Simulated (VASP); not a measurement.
# Timings for WMoTe4: PBEsol and HSE06

The system is an interface cell of composition WMoTe4. A run at the HSE06 level (6 atoms, 6×6×1 k mesh) took 28 min in VASP, with 4 MPI ranks on an Intel Xeon Platinum 8375C (Ice Lake).

Cell: 6 atoms, edges of 3.447, 3.447 and 25.460 Å, angles of 90°, 90° and 120°. Single points with forces and stress, run with VASP 6.6.1. Settings: plane waves to 400 eV with PAW (Mo_sv, Te, W_sv); no spin polarisation.

| Method | k mesh | Gap (eV) | Largest force (eV/Å) | Wall time | Hardware |
| --- | --- | --- | --- | --- | --- |
| PBEsol-D3(BJ) | 12×12×1 | 0.78 | 0.042 | 4.5 min | 1 MPI rank, Intel Xeon Platinum 8481C (Sapphire Rapids) |
| HSE06 | 6×6×1 | 1.24 | 0.359 | 28 min | 4 MPI ranks, Intel Xeon Platinum 8375C (Ice Lake) |

No ratio is drawn from the two times, since the runs differ in hardware and settings. The time of HSE06 includes a first step with PBE, which took 26 s.

Each step of the HSE06 run was launched with `mpirun -np 4 vasp_std > vasp.out`.

Each time is the wall time of a single run on a shared host, where other jobs can slow it. Gaps lie between the cell's highest filled and lowest empty level on the k mesh. The results hold for the settings shown, and need not be converged.
